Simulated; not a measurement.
# What PBE and CCSD(T) cost for SiNH2Cl2F

SiNH2Cl2F (SMILES N[Si](F)(Cl)Cl) has 7 atoms, and is taken here as neutral and with spin multiplicity 3, which need not be its ground state. A run at the CCSD(T)/cc-pVDZ level (92 basis functions) took 1.9 min, on 1 thread of an Arm Neoverse V1.

Neighbour distances: Si–Cl 2.03 Å, Si–F 1.58 Å, Si–N 1.68 Å, N–H 1.01 Å. Single points, run with an electronic-structure code. Settings: cc-pVDZ (92 functions); unrestricted. Each run used 1 thread of an Arm Neoverse V1.

| Method | Energy (hartree) | Correlation energy (hartree) | Wall time | Notes |
| --- | --- | --- | --- | --- |
| PBE | −1364.95540 | – | 28 s |  |
| SVWN5 | −1360.44155 | – | 15 s |  |
| r²SCAN | −1365.48702 | – | 47 s |  |
| HF | −1362.94396 | – | 11 s |  |
| B3LYP | −1365.67743 | – | 28 s |  |
| PBE0 | −1365.05630 | – | 29 s |  |
| ωB97X | −1365.56955 | – | 1.7 min |  |
| MP2 | −1363.63231 | −0.68835 | 11 s | 17 frozen orbitals |
| CCSD(T) | −1363.69092 | −0.74696 | 1.9 min | 17 frozen orbitals |

No ratio to PBE is drawn for the higher levels, because of different settings or searches for a lower state. MP2 gives 92 % of the correlation energy of CCSD(T).

The CCSD(T) run was launched with `dft run job.yaml --threads 1 --pin off --max-ram 2610MiB --events-out events.jsonl --progress --plain --runs-dir runs`.

Each time is the wall time of a single run on a shared host, where other jobs can slow it. The program was a development build of December 2026, and later builds may differ in speed. Unless noted, its times include a search for a lower state from other starts. The results hold for the settings shown, and need not be converged.
